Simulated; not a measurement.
# What HF and r²SCAN cost for CH2FNTe

CH2FNTe (SMILES N=C[Te]F) has 6 atoms, and is taken here as neutral and with spin multiplicity 1. A run at the r²SCAN-D4/def2-SVP level (78 basis functions) needed 2.4 s, on 1 thread of an Arm Neoverse V1.

Neighbour distances include: Te–F 2.00 Å, C–Te 2.15 Å, C–N 1.24 Å, N–H 1.02 Å. Single points, run with an electronic-structure code. Each run used 1 thread of an Arm Neoverse V1.

| Method | Basis | Energy (hartree) | Wall time | Notes |
| --- | --- | --- | --- | --- |
| r²SCAN-D4 | def2-SVP (78 functions) | −461.73408 | 2.4 s | no search from other starts; core potential |
| HF | STO-3G (44 functions) | −6737.38232 | 0.50 s |  |

No cost ratio is given, since the runs differ in settings.

The r²SCAN-D4/def2-SVP run was launched with `dft run input.yaml --threads 1 --pin off --max-ram 2610MiB --events-out events.jsonl --progress --plain --runs-dir runs`.

Each time is the wall time of a single run on a host shared with other jobs, which makes it rough. The program was a development build of December 2026, and later builds may differ in speed. Unless noted, its times include a search for a lower state from other starts. Results belong to these settings; their convergence is not shown here.
